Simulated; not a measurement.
# C2H6FO2Sc at 2 levels of theory: results, times and hardware

C2H6FO2Sc has 12 atoms, and is taken here as neutral and with spin multiplicity 1. A run at the r²SCAN-D4/def2-SVP level (131 basis functions) finished in 3.6 s, on 2 threads of an Arm Neoverse V2.

Neighbour distances include: Sc–F 2.08 Å, Sc–O 1.67 to 1.82 Å, Sc–C 3.00 Å, C–F 1.43 Å. Single points, computed with an electronic-structure code. Each one ran with 2 threads of an Arm Neoverse V2.

| Method | Basis | Energy (hartree) | HOMO–LUMO gap (eV) | Wall time | Notes |
| --- | --- | --- | --- | --- | --- |
| r²SCAN-D4 | def2-SVP (131 functions) | −1090.34560 | 3.65 | 3.6 s | no search from other starts |
| HF | STO-3G (49 functions) | −1076.29269 | – | 0.32 s |  |

No ratio is drawn from the two times, since the runs differ in settings.

The r²SCAN-D4/def2-SVP run was launched with `dft run input.yaml --threads 2 --pin off --max-ram 6090MiB --events-out events.jsonl --progress --plain --runs-dir runs`.

Each time is the wall time of a single run on a shared host, where other jobs can slow it. The program was a development build of December 2026, and later builds may differ in speed. Unless noted, its times include a search for a lower state from other starts. The results hold for the settings shown, and need not be converged.
